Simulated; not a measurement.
# The cost of calculations on Ag2Ge

Ag2Ge has 3 atoms, and is taken here with a charge of +1 and with spin multiplicity 2. A run at the PBE0-D4/def2-TZVP level (128 basis functions) needed 7.0 s, on 4 threads of an Arm Neoverse V1. Every run below took under ten seconds.

Neighbour distances: Ag–Ag 3.02 Å, Ag–Ge 2.47 Å. Single points, computed with an electronic-structure code. Settings: def2-TZVP (128 functions); unrestricted; core potential. Each run used 4 threads of an Arm Neoverse V1.

| Method | Energy (hartree) | Wall time | Notes |
| --- | --- | --- | --- |
| PBE-D4 | −2370.46509 | 2.7 s | no search from other starts; started from an earlier run |
| r²SCAN-D4 | −2370.82921 | 8.5 s | no search from other starts; started from an earlier run |
| PBE0-D4 | −2370.47025 | 7.0 s |  |

No ratio to PBE-D4 is drawn for r²SCAN-D4 or PBE0-D4, because of different settings or a start from an earlier run.

The PBE0-D4 run was launched with `dft run in.yaml --threads 4 --pin off --events-out ev --progress --plain --max-ram 3916MiB`.

Each time is the wall time of a single run on a shared host, where other jobs can slow it. The program was a development build of December 2026, and later builds may differ in speed. Unless noted, its times include a search for a lower state from other starts. Results belong to these settings; their convergence is not shown here.
